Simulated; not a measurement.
# What PBE and r²SCAN cost for TiBr

The system is a crystal of composition TiBr. A run at the r²SCAN level (4 atoms, 12×12×12 k mesh) needed 30 s, on 1 thread of an Intel Xeon 6975P-C (Granite Rapids). Every run below took under a minute.

Cell: 4 atoms, space group R-3m, edges of 10.241 Å, angles of 18.8°, 24.43 Å³ per atom. Single points with forces and stress, run with an electronic-structure code. Settings: a 12×12×12 k mesh; no spin polarisation. Each one ran with 1 thread of an Intel Xeon 6975P-C (Granite Rapids).
- PBE (plane waves to 420 eV with PAW; also bands on a path, DOS, Bader charges, populations and fields on a grid): 57 s; no gap, pressure 0.0 GPa, largest force 0.001 eV/Å
- r²SCAN (plane waves to 500 eV with PAW): 30 s; no gap, pressure −0.7 GPa, largest force 0.086 eV/Å

No ratio is drawn from the two times, since the runs differ in settings.

The r²SCAN run was launched with `dft run input.yaml --threads 1 --pin off --max-ram 2560MiB --backend cpu --events-out ev --progress --plain --runs-dir out`.

Each time is the wall time of a single run on a host shared with other jobs, which makes it rough. The program was a development build of December 2026, and later builds may differ in speed. The results hold for the settings shown, and need not be converged.
